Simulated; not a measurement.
Timings for CH10BNSi2: PBE, CCSD(T) and more

CH10BNSi2 has 15 atoms, and is taken here with a charge of +1 and with spin multiplicity 2. A run at the CCSD(T)/def2-TZVPP level (317 basis functions) finished in 25 s, on one NVIDIA H100 GPU and 2 threads of an AMD EPYC 7R13 (Zen 3).

Neighbour distances include: Si–N 1.75 to 1.76 Å, Si–C 1.86 Å, B–N 1.41 Å, Si–H 1.48 to 1.49 Å. Single points, run with an electronic-structure code. Settings: unrestricted. Hardware for each run: one NVIDIA H100 GPU and 2 threads of an AMD EPYC 7R13 (Zen 3).

Method     Basis                       Energy (hartree)  Correlation energy (hartree)  Wall time  Notes
PBE-D4     def2-TZVPP (317 functions)  −702.01205        –                             8.5 s
r²SCAN-D4  def2-TZVPP (317 functions)  −702.35834        –                             8.1 s
B3LYP-D4   def2-TZVPP (317 functions)  −702.55934        –                             6.5 s
PBE0-D4    def2-TZVPP (317 functions)  −702.08512        –                             4.2 s
ωB97M-V    def2-TZVPP (317 functions)  −702.35281        –                             11 s
B2PLYP     def2-TZVPP (317 functions)  −702.11798        –                             7.0 s      13 frozen orbitals
MP2        def2-QZVPP (611 functions)  −701.26459        −0.73392                      10 s       13 frozen orbitals
CCSD(T)    def2-TZVPP (317 functions)  −701.30572        −0.80009                      25 s       13 frozen orbitals

No ratio to PBE-D4/def2-TZVPP is drawn for the higher levels, because of different settings or searches for a lower state.

The CCSD(T)/def2-TZVPP run was launched with:
    dft run in.yaml --threads 2 --pin off --events-out ev --progress --plain --max-ram 22528MiB --backend cuda --devices 0, --max-vram 18GiB

Each time is the wall time of a single run on a host shared with other jobs, which makes it rough. Other jobs may have used the GPU too. The program was a development build of December 2026, and later builds may differ in speed. Unless noted, its times include a search for a lower state from other starts. Results belong to these settings; their convergence is not shown here.
